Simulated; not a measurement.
# How long does r²SCAN take for CAlBSe?

CAlBSe (SMILES [Al][B]=C=[Se]) has 4 atoms, and is taken here as neutral and with spin multiplicity 3, which need not be its ground state. A run at the r²SCAN-D4/def2-SVP level (78 basis functions) needed 16 s, on 1 thread of an AMD EPYC (Zen 3). Every run below took under a minute.

Neighbour distances: C–Se 1.74 Å, Al–B 1.99 Å, B–C 1.38 Å. Single points, run with an electronic-structure code. Settings: unrestricted. Hardware for each run: 1 thread of an AMD EPYC (Zen 3).

| Method | Basis | Energy (hartree) | Wall time | Notes |
| --- | --- | --- | --- | --- |
| r²SCAN-D4 | def2-SVP (78 functions) | −2706.31453 | 16 s | no search from other starts |
| HF | STO-3G (37 functions) | −2674.16601 | 36 s |  |

No ratio is drawn from the two times, since the runs differ in settings. A busy host probably lengthened the run of HF/STO-3G.

The r²SCAN-D4/def2-SVP run was launched with `dft run input.yaml --threads 1 --pin off --max-ram 2610MiB --events-out events.jsonl --progress --plain --runs-dir runs`.

Times are wall-clock times, each measured once on a host shared with other jobs, which makes it rough. The program was a development build of December 2026, and later builds may differ in speed. Unless noted, its times include a search for a lower state from other starts. The results hold for the settings shown, and need not be converged.
